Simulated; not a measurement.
# CH3FSn at 9 levels of theory: results, times and hardware

CH3FSn (SMILES [CH3][Sn][F]) has 6 atoms, and is taken here as neutral and with spin multiplicity 3, which need not be its ground state. A run at the CCSD(T)/def2-SVPD level (99 basis functions) needed 2.3 min, on 1 thread of an Arm Neoverse V2. Every run below took under five minutes.

Neighbour distances: Sn–F 1.95 Å, Sn–C 2.18 Å, C–H 1.09 Å. Single points, computed with an electronic-structure code. Settings: def2-SVPD (99 functions); unrestricted; core potential. Hardware for each run: 1 thread of an Arm Neoverse V2.

| Method | Energy (hartree) | Correlation energy (hartree) | Wall time | Notes |
| --- | --- | --- | --- | --- |
| BLYP | −353.82256 | – | 9.9 s |  |
| PBE | −353.75250 | – | 9.9 s |  |
| r²SCAN | −353.91884 | – | 23 s |  |
| HF | −352.27097 | – | 4.5 s |  |
| B3LYP | −353.97992 | – | 13 s |  |
| BHLYP | −353.76881 | – | 14 s |  |
| PBE0 | −353.76557 | – | 14 s |  |
| MP2 | −352.70719 | −0.43622 | 5.1 s | 6 frozen orbitals |
| CCSD(T) | −352.74755 | −0.47658 | 2.3 min | 6 frozen orbitals |

No ratio to PBE is drawn for the higher levels, because of different settings or searches for a lower state. MP2 gives 92 % of the correlation energy of CCSD(T).

The CCSD(T) run was launched with `dft run molecule.yaml --threads 1 --pin off --max-ram 2610MiB --events-out events.jsonl --progress --plain --runs-dir runs`.

Times are wall-clock times, each measured once on a shared host, where other jobs can slow it. The times of the program are those of a development build of December 2026. Unless noted, its times include a search for a lower state from other starts. Results belong to these settings; their convergence is not shown here.
